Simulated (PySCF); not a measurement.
# Timings for BeH3Br: CAM-B3LYP and PBE0

BeH3Br has 5 atoms, and is taken here as neutral and with spin multiplicity 1. An NMR calculation at the PBE0/pcSseg-3 level (230 basis functions) finished in 37 s in PySCF, on 1 thread of an Arm Neoverse N1. Every run below took under a minute.

Neighbour distances: Be–Br 2.48 Å, Br–H 1.43 Å, Be–H 1.35 Å. TDDFT calculation with polarisability, run with PySCF 2.14.0 (with in-house routines). Settings: def2-TZVPD (106 functions); density fitting. CAM-B3LYP (6 singlets and 2 triplets) took 10 s on 1 thread of an Arm Neoverse N1. Result: lowest singlet excitation 6.11 eV, HOMO–LUMO gap 9.27 eV.

The geometry is the same as above. NMR calculation with field gradients, computed with PySCF 2.14.0 (with in-house routines). Settings: pcSseg-3 (230 functions); density fitting. PBE0 took 37 s on 1 thread of an Arm Neoverse N1. Result: mean H shielding 27.90 ppm, HOMO–LUMO gap 6.96 eV.

Times are wall-clock times, each measured once on a host shared with other jobs, which makes it rough. The results hold for the settings shown, and need not be converged.
